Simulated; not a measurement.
# Timings for SnH3: PBE, CCSDT(Q) and more

SnH3 has 4 atoms, and is taken here with a charge of −1 and with spin multiplicity 5, which need not be its ground state. A run at the CCSDT(Q)/def2-TZVPD level (83 basis functions) finished in 21 s, on one NVIDIA H100 GPU and 2 threads of an AMD EPYC 7R13 (Zen 3). Every run below took under a minute.

Neighbour distances: Sn–H 1.77 to 1.91 Å. Single points, run with an electronic-structure code. Settings: def2-TZVPD (83 functions); unrestricted; core potential.

| Method | Energy (hartree) | Correlation energy (hartree) | Wall time | Hardware | Notes |
| --- | --- | --- | --- | --- | --- |
| PBE | −215.84385 | – | 9.5 s | 1 thread, AMD EPYC 7R13 (Zen 3) |  |
| r²SCAN | −215.93328 | – | 12 s | 1 thread, AMD EPYC 7R13 (Zen 3) |  |
| HF | −214.83703 | – | 2.9 s | 1 thread, AMD EPYC 7R13 (Zen 3) |  |
| B3LYP | −215.92568 | – | 3.2 s | 1 thread, AMD EPYC 7R13 (Zen 3) |  |
| PBE0 | −215.84894 | – | 2.4 s | 1 thread, AMD EPYC 7R13 (Zen 3) |  |
| ωB97M-V | −215.76420 | – | 19 s | 1 thread, AMD EPYC 7R13 (Zen 3) |  |
| B2PLYP | −215.54867 | – | 6.0 s | 1 thread, AMD EPYC 7R13 (Zen 3) | 9 frozen orbitals |
| RPA@PBE | −215.06318 | −0.25085 | 14 s | 1 thread, AMD EPYC 7R13 (Zen 3) | 9 frozen orbitals |
| CCSD(T) | −214.97007 | −0.13303 | 24 s | 1 thread, AMD EPYC 7R13 (Zen 3) | 9 frozen orbitals |
| CCSDT(Q) | −214.97219 | −0.13515 | 21 s | 1 × NVIDIA H100 + 2 threads, AMD EPYC 7R13 (Zen 3) | 9 frozen orbitals |

No ratio to PBE is drawn for the higher levels, because of different hardware or searches for a lower state. The highest filled level lies above zero in at least one run, where the extra charge is then held only by the finite basis. CCSDT(Q) lies 2.12 millihartree below CCSD(T).

The CCSDT(Q) run was launched with `dft run in.yaml --threads 2 --pin off --events-out ev --progress --plain --max-ram 24576MiB --backend cuda --devices 0, --max-vram 18GiB`.

Times are wall-clock times, each measured once on a shared host, where other jobs can slow it. Other jobs may have used the GPU too. The times of the program are those of a development build of December 2026. Unless noted, its times include a search for a lower state from other starts. The results hold for the settings shown, and need not be converged.
